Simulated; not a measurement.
# GaNHOCl at 2 levels of theory: results, times and hardware

GaNHOCl has 5 atoms, and is taken here with a charge of +1 and with spin multiplicity 2. A run at the r²SCAN-D4/def2-SVP level (83 basis functions) needed 3.6 s, on 1 thread of an Intel Xeon 6975P-C (Granite Rapids).

Neighbour distances: Ga–Cl 2.58 Å, O–Cl 2.06 Å, N–O 1.20 Å, N–H 1.03 Å. Single points, run with an electronic-structure code. Settings: unrestricted. Hardware for each run: 1 thread of an Intel Xeon 6975P-C (Granite Rapids).

| Method | Basis | Energy (hartree) | Wall time | Notes |
| --- | --- | --- | --- | --- |
| r²SCAN-D4 | def2-SVP (83 functions) | −2514.65072 | 3.6 s | no search from other starts |
| HF | STO-3G (38 functions) | −2483.36592 | 14 s |  |

No cost ratio is given, since the runs differ in settings. ⟨S²⟩ of the unrestricted determinant reaches 2.45, against 0.75 for a pure spin state.

The r²SCAN-D4/def2-SVP run was launched with `dft run input.yaml --threads 1 --pin off --max-ram 2610MiB --events-out events.jsonl --progress --plain --runs-dir runs`.

Each time is the wall time of a single run on a host shared with other jobs, which makes it rough. The times of the program are those of a development build of December 2026. Unless noted, its times include a search for a lower state from other starts. Results belong to these settings; their convergence is not shown here.
